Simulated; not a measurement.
How long does HSE06 take for K8MgTa8O24?

The system is a supercell of composition K8MgTa8O24 with a charge of +2 per cell. A run at the HSE06 level (41 atoms, 1×1×1 shifted k mesh) took 78 s, on 7 threads of an Arm Neoverse V2.

Cell: 41 atoms, edges of 7.971 Å, angles of 90°, 12.35 Å³ per atom. Single point with forces, populations and analysis of states, run with an electronic-structure code. Settings: plane waves to 420 eV with PAW; a 1×1×1 shifted k mesh; no spin polarisation; symmetry off. HSE06 took 78 s on 7 threads of an Arm Neoverse V2. Result: gap 4.44 eV, largest force 0.197 eV/Å.

Starting cell: 41 atoms, edges of 7.971 Å, angles of 90°, 12.35 Å³ per atom. Its atoms' positions may differ from those above. Relaxation of the atoms, computed with an electronic-structure code. Further output: populations. Settings: plane waves to 420 eV with PAW; a 1×1×1 shifted k mesh; no spin polarisation; symmetry off. PBEsol took 21 s on 7 threads of an Arm Neoverse V2. Result: gap 2.91 eV.

The HSE06 run was launched with:
    dft run in.yaml --threads 7 --pin off --max-ram 13300MiB --runs-dir r --events-out ev --progress --plain

Times are wall-clock times, each measured once on a host shared with other jobs, which makes it rough. The times of the program are those of a development build of December 2026. Gaps lie between the cell's highest filled and lowest empty level on the k mesh. The 1×1×1 mesh is coarse, and a denser one would cost more. The results hold for the settings shown, and need not be converged.
